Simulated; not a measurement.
# C2H6CaSn: results and run times by method

C2H6CaSn has 10 atoms, and is taken here as neutral and with spin multiplicity 1. A run at the r²SCAN-D4/def2-SVP level (108 basis functions) finished in 2.8 s, on 2 threads of an Arm Neoverse V1. Every run below took under ten seconds.

Neighbour distances include: Ca–Sn 2.91 Å, Sn–C 2.29 Å, Ca–C 2.70 to 2.90 Å, C–C 1.33 Å. Single points, computed with an electronic-structure code. Each run used 2 threads of an Arm Neoverse V1.

| Method | Basis | Energy (hartree) | Wall time | Notes |
| --- | --- | --- | --- | --- |
| r²SCAN-D4 | def2-SVP (108 functions) | −971.48611 | 2.8 s | no search from other starts; core potential |
| HF | STO-3G (56 functions) | −6711.38765 | 0.54 s |  |

No cost ratio is given, since the runs differ in settings.

The r²SCAN-D4/def2-SVP run was launched with `dft run input.yaml --threads 2 --pin off --max-ram 4350MiB --events-out events.jsonl --progress --plain --runs-dir runs`.

Times are wall-clock times, each measured once on a shared host, where other jobs can slow it. The program was a development build of December 2026, and later builds may differ in speed. Unless noted, its times include a search for a lower state from other starts. Results belong to these settings; their convergence is not shown here.
